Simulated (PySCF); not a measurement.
# How long does PBE0 take for C3CeN3?

C3CeN3 has 7 atoms, and is taken here as neutral and with spin multiplicity 1. A run at the PBE0 level (117 basis functions) took 7.1 s in PySCF, on 2 threads of an Intel Xeon Platinum 8488C (Sapphire Rapids), building on an earlier run. Every run below took under ten seconds.

Neighbour distances: Ce–C 2.46 Å, C–N 1.18 Å. Single points with forces, run with PySCF 2.14.0. Settings: Ce lcecp-1-SVP with ECP47, C def2-SVP, N def2-SVP (117 functions); density fitting; one f electron in the core, outside the multiplicity; started from an earlier run. Hardware for each run: 2 threads of an Intel Xeon Platinum 8488C (Sapphire Rapids).

| Method | Energy (hartree) | HOMO–LUMO gap (eV) | Wall time |
| --- | --- | --- | --- |
| PBE | −310.26971 | 3.59 | 6.7 s |
| TPSS | −310.64234 | 3.92 | 9.5 s |
| PBE0 | −310.23850 | 5.90 | 7.1 s |
| TPSSh | −310.59355 | 4.81 | 9.4 s |

No ratio to PBE is drawn for TPSS, PBE0 or TPSSh, because of a start from an earlier run.

The PBE0 run was launched with `OMP_NUM_THREADS=2 python run.py`.

Each time is the wall time of a single run on a host shared with other jobs, which makes it rough. The results hold for the settings shown, and need not be converged.
